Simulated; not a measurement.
# SnNH3F2: results and run times by method

SnNH3F2 has 7 atoms, and is taken here as neutral and with spin multiplicity 1. A run at the r²SCAN-D4/def2-SVP level (83 basis functions) took 1.5 s, on 2 threads of an Arm Neoverse V1. Every run below took under ten seconds.

Neighbour distances: Sn–F 2.10 Å, N–H 1.01 Å. No bond of normal length joins SnF2 and NH3, which come within 2.57 Å. Single points, computed with an electronic-structure code. Each one ran with 2 threads of an Arm Neoverse V1.
- r²SCAN-D4 (def2-SVP, 83 functions; no search from other starts; core potential): 1.5 s; energy −470.37453 hartree
- HF (STO-3G, 45 functions): 0.91 s; energy −6214.75617 hartree

No ratio is drawn from the two times, since the runs differ in settings.

The r²SCAN-D4/def2-SVP run was launched with `dft run input.yaml --threads 2 --pin off --max-ram 4350MiB --events-out events.jsonl --progress --plain --runs-dir runs`.

Each time is the wall time of a single run on a shared host, where other jobs can slow it. The program was a development build of December 2026, and later builds may differ in speed. Unless noted, its times include a search for a lower state from other starts. Results belong to these settings; their convergence is not shown here.
